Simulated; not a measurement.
The cost of calculations on CH6GaNO

CH6GaNO (SMILES NC[O][GaH2]) has 10 atoms, and is taken here as neutral and with spin multiplicity 1. A run at the CCSD(T)/def2-TZVPP level (225 basis functions) took 89 s, on 4 threads of an Arm Neoverse V2.

Neighbour distances include: Ga–O 1.78 Å, C–O 1.41 Å, C–N 1.43 Å, Ga–H 1.56 to 1.57 Å. Single points, run with an electronic-structure code. Each one ran with 4 threads of an Arm Neoverse V2.

Method      Basis                       Energy (hartree)  Correlation energy (hartree)  HOMO–LUMO gap (eV)  Dipole (D)  Wall time  Notes
LDA         def2-TZVPP (225 functions)  −2092.21461       –                             3.68                –           0.90 s
revPBE-D4   def2-TZVPP (225 functions)  −2096.44537       –                             3.81                –           1.4 s
B97M-V      def2-TZVPP (225 functions)  −2096.22219       –                             4.23                –           6.5 s
r²SCAN-D4   def2-TZVPP (225 functions)  −2096.51867       –                             4.33                0.98        3.3 s      also forces
HSE06-D4    def2-TZVPP (225 functions)  −2096.16767       –                             5.19                –           2.1 s
PBE0-D4     def2-TZVPP (225 functions)  −2096.17745       –                             5.97                –           1.9 s
r²SCAN0-D4  def2-TZVPP (225 functions)  −2096.46853       –                             6.35                –           3.5 s
B2PLYP      def2-TZVPP (225 functions)  −2096.12581       –                             –                   –           3.4 s      12 frozen orbitals
MP2         def2-QZVPP (440 functions)  −2095.19934       −1.15292                      –                   –           14 s       12 frozen orbitals
RPA@PBE     def2-TZVPP (225 functions)  −2095.29944       −1.37109                      –                   –           4.0 s      12 frozen orbitals
CCSD(T)     def2-TZVPP (225 functions)  −2094.91280       −0.91569                      –                   –           89 s       12 frozen orbitals

At the same numerical settings on the same kind of machine, B2PLYP/def2-TZVPP took about 2.4 times as long as revPBE-D4/def2-TZVPP, RPA@PBE/def2-TZVPP about 2.8 times and CCSD(T)/def2-TZVPP about 63 times. No ratio to revPBE-D4/def2-TZVPP is drawn for r²SCAN-D4/def2-TZVPP or MP2/def2-QZVPP, since the runs differ in settings.

The CCSD(T)/def2-TZVPP run was launched with:
    dft run in.yaml --threads 4 --pin off --events-out ev --progress --plain --max-ram 10444MiB

Times are wall-clock times, each measured once on a host shared with other jobs, which makes it rough. The program was a development build of December 2026, and later builds may differ in speed. Unless noted, its times include a search for a lower state from other starts. Results belong to these settings; their convergence is not shown here.
